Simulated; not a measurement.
# What LDA and CCSD(T) cost for C3H2OS

C3H2OS (SMILES C#CC(=O)S) has 7 atoms, and is taken here as neutral and with spin multiplicity 1. A run at the CCSD(T)/def2-TZVPP level (194 basis functions) needed 80 s, on 2 threads of an Arm Neoverse V1.

Neighbour distances include: C–S 1.77 Å, C–O 1.20 Å, C–C 1.20 to 1.44 Å, S–H 1.34 Å. Single points, run with an electronic-structure code. Hardware for each run: 2 threads of an Arm Neoverse V1.

| Method | Basis | Energy (hartree) | Correlation energy (hartree) | HOMO–LUMO gap (eV) | Dipole (D) | Wall time | Notes |
| --- | --- | --- | --- | --- | --- | --- | --- |
| LDA | def2-TZVPP (194 functions) | −585.98712 | – | 3.64 | – | 1.4 s |  |
| revPBE-D4 | def2-TZVPP (194 functions) | −588.84697 | – | 3.74 | – | 2.2 s |  |
| B97M-V | def2-TZVPP (194 functions) | −588.82807 | – | 4.42 | – | 10 s |  |
| r²SCAN-D4 | def2-TZVPP (194 functions) | −588.81759 | – | 4.17 | 2.02 | 5.5 s | also forces |
| HSE06-D4 | def2-TZVPP (194 functions) | −588.57268 | – | 5.33 | – | 3.3 s |  |
| LC-ωPBE | def2-TZVPP (194 functions) | −588.68641 | – | 11.08 | – | 2.7 s |  |
| PBE0-D4 | def2-TZVPP (194 functions) | −588.58970 | – | 6.11 | – | 3.1 s |  |
| PBE-QIDH | def2-TZVPP (194 functions) | −588.46392 | – | – | – | 6.0 s | 9 frozen orbitals |
| MP2 | def2-QZVPP (358 functions) | −588.10758 | −0.91809 | – | – | 19 s | 9 frozen orbitals |
| RPA@PBE | def2-TZVPP (194 functions) | −588.45688 | −1.34755 | – | – | 6.5 s | 9 frozen orbitals |
| CCSD(T) | def2-TZVPP (194 functions) | −588.09096 | −0.92055 | – | – | 80 s | 9 frozen orbitals |

With matching settings and hardware, PBE-QIDH/def2-TZVPP took about 4.5 times as long as LDA/def2-TZVPP, RPA@PBE/def2-TZVPP about 4.8 times and CCSD(T)/def2-TZVPP about 59 times. No ratio to LDA/def2-TZVPP is drawn for r²SCAN-D4/def2-TZVPP or MP2/def2-QZVPP, since the runs differ in settings.

The CCSD(T)/def2-TZVPP run was launched with `dft run in.yaml --threads 2 --pin off --events-out ev --progress --plain --max-ram 4352MiB`.

Each time is the wall time of a single run on a shared host, where other jobs can slow it. The times of the program are those of a development build of December 2026. Unless noted, its times include a search for a lower state from other starts. Results belong to these settings; their convergence is not shown here.
